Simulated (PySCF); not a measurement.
# C3H9NOSi2 at 2 levels of theory: results, times and hardware

C3H9NOSi2 (SMILES C=N[SiH]1CC[SiH2]O1) has 16 atoms, and is taken here as neutral and with spin multiplicity 1. An NMR calculation at the PBE0/pcSseg-1 level (178 basis functions) took 47 s in PySCF, on 1 thread of an Arm Neoverse N1. Every run below took under a minute.

Neighbour distances include: Si–O 1.67 to 1.68 Å, Si–N 1.75 Å, Si–C 1.89 to 1.90 Å, C–N 1.26 Å. NMR calculations, run with PySCF 2.14.0 (with in-house routines). Settings: pcSseg-1 (178 functions); density fitting. Each one ran with 1 thread of an Arm Neoverse N1.

| Method | Mean C shielding (ppm) | Mean H shielding (ppm) | HOMO–LUMO gap (eV) | Wall time | Notes |
| --- | --- | --- | --- | --- | --- |
| PBE0 | 117.2 | 27.10 | 6.27 | 47 s | continuum solvent, methanol |
| WP04 | 107.5 | 27.88 | 5.16 | 43 s |  |

No ratio is drawn from the two times, since the runs differ in settings.

Each time is the wall time of a single run on a shared host, where other jobs can slow it. Results belong to these settings; their convergence is not shown here.
